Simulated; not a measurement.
The cost of calculations on CH5ClGe

CH5ClGe has 8 atoms, and is taken here as neutral and with spin multiplicity 3, which need not be its ground state. A run at the PBE0-D4/def2-TZVP level (146 basis functions) took 35 s, on 4 threads of an Intel Xeon at 2.5 GHz. Every run below took under a minute.

Neighbour distances: Ge–Cl 2.18 Å, Ge–C 1.95 Å, Ge–H 1.54 Å, C–H 1.09 Å. Single points, computed with an electronic-structure code. Settings: def2-TZVP (146 functions); unrestricted; no search from other starts. Each one ran with 4 threads of an Intel Xeon at 2.5 GHz.

Method     Energy (hartree)  Wall time  Notes
PBE-D4     −2577.59865       16 s       started from an earlier run
r²SCAN-D4  −2578.08904       32 s       started from an earlier run
PBE0-D4    −2577.68755       35 s

No ratio to PBE-D4 is drawn for r²SCAN-D4 or PBE0-D4, because of different settings or a start from an earlier run.

The PBE0-D4 run was launched with:
    dft run in.yaml --threads 4 --pin off --events-out ev --progress --plain --max-ram 3916MiB

Times are wall-clock times, each measured once on a host shared with other jobs, which makes it rough. The times of the program are those of a development build of December 2026. The results hold for the settings shown, and need not be converged.
